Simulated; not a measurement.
# Timings for C2H2LiO: HF and r²SCAN

C2H2LiO (SMILES [Li][O]C=[CH]) has 6 atoms, and is taken here as neutral and with spin multiplicity 2. A run at the r²SCAN-D4/def2-SVP level (61 basis functions) finished in 6.0 s, on 1 thread of an Intel Xeon at 2.5 GHz (Skylake/Cascade Lake).

Neighbour distances: C–O 1.34 Å, C–C 1.30 Å, Li–O 1.56 Å, C–H 1.07 to 1.09 Å. Single points, run with an electronic-structure code. Settings: unrestricted. Hardware for each run: 1 thread of an Intel Xeon at 2.5 GHz (Skylake/Cascade Lake).

| Method | Basis | Energy (hartree) | Wall time | Notes |
| --- | --- | --- | --- | --- |
| r²SCAN-D4 | def2-SVP (61 functions) | −159.87572 | 6.0 s | no search from other starts |
| HF | STO-3G (22 functions) | −157.07300 | 1.7 s |  |

No cost ratio is given, since the runs differ in settings. ⟨S²⟩ of the unrestricted determinant reaches 1.09, against 0.75 for a pure spin state.

The r²SCAN-D4/def2-SVP run was launched with `dft run input.yaml --threads 1 --pin off --max-ram 2610MiB --events-out events.jsonl --progress --plain --runs-dir runs`.

Times are wall-clock times, each measured once on a shared host, where other jobs can slow it. The program was a development build of December 2026, and later builds may differ in speed. Unless noted, its times include a search for a lower state from other starts. The results hold for the settings shown, and need not be converged.
